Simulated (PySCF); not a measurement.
How long does PBE0 take for C4H5F2S?

C4H5F2S (SMILES FC(F)C1([S-])CC1) has 12 atoms, and is taken here with a charge of −1 and with spin multiplicity 1. An NMR calculation at the PBE0/pcSseg-1 level (151 basis functions) took 13 s in PySCF, on 1 thread of an Arm Neoverse V2. Every run below took under a minute.

Neighbour distances: C–S 1.77 Å, C–F 1.37 to 1.38 Å, C–C 1.50 to 1.51 Å, C–H 1.08 to 1.10 Å. NMR calculations, run with PySCF 2.14.0 (with in-house routines). Settings: density fitting.

Method  Basis                        Mean C shielding (ppm)  Mean H shielding (ppm)  HOMO–LUMO gap (eV)  Wall time  Hardware                   Notes
BLYP    Sadlej pVTZ (221 functions)  135.5                   29.71                   3.60                28 s       1 thread, Arm Neoverse V1  continuum solvent, acetone
PBE0    pcSseg-1 (151 functions)     134.3                   29.98                   5.83                13 s       1 thread, Arm Neoverse V2  also field gradients

No ratio is drawn from the two times, since the runs differ in hardware and settings.

Each time is the wall time of a single run on a host shared with other jobs, which makes it rough. The results hold for the settings shown, and need not be converged.
